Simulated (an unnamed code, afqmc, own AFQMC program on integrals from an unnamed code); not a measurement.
# What PBE and CCSDTQ cost for CHSi

CHSi has 3 atoms, and is taken here as neutral and with spin multiplicity 2. A run at the CCSDTQ/cc-pVDZ level (37 basis functions) took 97 s in the unnamed code, on one NVIDIA H100 GPU and 2 threads of an AMD EPYC 7R13 (Zen 3).

Neighbour distances: Si–C 1.73 Å, Si–H 1.50 Å. The geometry need not be a minimum. Single points, run with the unnamed code.

| Method | Basis | Energy (hartree) | Correlation energy (hartree) | Dipole (D) | Wall time | Hardware | Notes |
| --- | --- | --- | --- | --- | --- | --- | --- |
| BLYP | cc-pVTZ (78 functions) | −327.97077 | – | – | 3.0 s | 1 thread, AMD EPYC 7R13 (Zen 3) | unrestricted |
| PBE | cc-pVTZ (78 functions) | −327.77656 | – | – | 3.4 s | 1 thread, AMD EPYC 7R13 (Zen 3) | unrestricted |
| r²SCAN | cc-pVTZ (78 functions) | −327.92092 | – | 3.54 | 14 s | 1 thread, AMD EPYC 7R13 (Zen 3) | unrestricted; also forces |
| HF | cc-pVTZ (78 functions) | −327.16883 | – | – | 6.0 s | 1 thread, AMD EPYC 7R13 (Zen 3) | unrestricted |
| B3LYP | cc-pVTZ (78 functions) | −327.99185 | – | – | 2.6 s | 1 thread, AMD EPYC 7R13 (Zen 3) | unrestricted |
| HSE06 | 6-31G (24 functions) | −327.71528 | – | – | 1.4 s | 1 thread, Intel Xeon Platinum 8375C (Ice Lake) | unrestricted |
| PBE0 | cc-pVTZ (78 functions) | −327.79346 | – | 3.69 | 2.9 s | 1 thread, AMD EPYC 7R13 (Zen 3) | unrestricted; also forces |
| B2PLYP | cc-pVTZ (78 functions) | −327.81648 | – | – | 5.5 s | 1 thread, AMD EPYC 7R13 (Zen 3) | 6 frozen orbitals; unrestricted |
| MP2 | def2-SVPD (52 functions) | −327.18286 | −0.15519 | – | 3.9 s | 1 thread, Arm Neoverse V1 | no frozen orbitals; unrestricted |
| RPA@PBE | cc-pVTZ (78 functions) | −327.58025 | −0.45592 | – | 7.0 s | 1 thread, AMD EPYC 7R13 (Zen 3) | 6 frozen orbitals; unrestricted |
| MRCISD+Q(3,3) | 6-31G (24 functions) | −327.23513 | – | – | 0.84 s | 1 thread, Arm Neoverse V1 | frozen core; restricted open-shell |
| CCSD(T) | cc-pVTZ (78 functions) | −327.44084 | −0.29298 | – | 22 s | 1 thread, AMD EPYC 7R13 (Zen 3) | 6 frozen orbitals; restricted open-shell; also forces |
| CCSDT(Q) | cc-pVDZ (37 functions) | −327.38380 | −0.25445 | – | 8.5 s | 1 thread, AMD EPYC 7R13 (Zen 3) | 6 frozen orbitals; restricted open-shell |
| CCSDTQ | cc-pVDZ (37 functions) | −327.38369 | −0.25434 | – | 97 s | 1 × NVIDIA H100 + 2 threads, AMD EPYC 7R13 (Zen 3) | 6 frozen orbitals; restricted open-shell |
| full CI | 6-31G (24 functions) | −327.24060 | – | – | 4.3 min | 1 thread, Arm Neoverse V1 | 6 frozen orbitals; restricted open-shell |

No ratio to PBE/cc-pVTZ is drawn for the higher levels, because of different hardware or settings or searches for a lower state. ⟨S²⟩ of the unrestricted determinant reaches 2.11, against 0.75 for a pure spin state.

The geometry is the same as above. Single points, computed with afqmc (an in-house AFQMC program). Settings: unrestricted; 9 correlated electrons; integrals made beforehand.

| Method | Basis | Energy (hartree) | Hardware | Notes |
| --- | --- | --- | --- | --- |
| AFQMC/HF | 6-31G (24 functions) | −327.23073 | 1 × NVIDIA H100 + 2 threads, AMD EPYC 7R13 (Zen 3) | phaseless, with the HF trial state; statistical error 0.89 millihartree |
| AFQMC/HF | cc-pVDZ (37 functions) | −327.36311 | 1 thread, Arm Neoverse V2 | phaseless, with the HF trial state; statistical error 2.30 millihartree |

The CCSDTQ/cc-pVDZ run was launched with `dft run in.yaml --threads 2 --pin off --events-out ev --progress --plain --max-ram 24576MiB --backend cuda --devices 0, --max-vram 18GiB`.

Each time is the wall time of a single run on a host shared with other jobs, which makes it rough. Other jobs may have used the GPU too. The unnamed code was a development build of December 2026, and later builds may differ in speed. Unless noted, its times include a search for a lower state from other starts. Results belong to these settings; their convergence is not shown here.
